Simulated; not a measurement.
# How long does r²SCAN take for Ta24O60F?

The system is a supercell of composition Ta24O60F. A run at the r²SCAN level (85 atoms, 1×1×1 k mesh) finished in 9.5 s, on one NVIDIA H100 GPU and 4 threads of an AMD EPYC 7R13 (Zen 3). Every run below took under ten seconds.

Cell: 85 atoms, edges of 13.272, 13.272 and 10.709 Å, angles of 90°, 90° and 50.9°, 17.22 Å³ per atom. Single points with forces, computed with an electronic-structure code. Settings: spin-polarised; total moment held. Hardware for each run: one NVIDIA H100 GPU and 4 threads of an AMD EPYC 7R13 (Zen 3).

| Method | Basis | k mesh | Gap (eV) | Largest force (eV/Å) | Net moment (μB) | Wall time |
| --- | --- | --- | --- | --- | --- | --- |
| PBEsol | PAW (an earlier set), 420 eV | 1×1×1 shifted | 0.06 | 0.200 | 1.00 | 7.9 s |
| r²SCAN | PAW (an earlier set), 500 eV | 1×1×1 | 0.10 | 0.351 | 1.00 | 9.5 s |

No cost ratio is given, since the runs differ in settings.

Each time is the wall time of a single run on a host shared with other jobs, which makes it rough. Other jobs may have used the GPU too. The program was a development build of December 2026, and later builds may differ in speed. With spin, its times can include a search for a lower state. Gaps lie between the cell's highest filled and lowest empty level on the k mesh. Results belong to these settings; their convergence is not shown here.
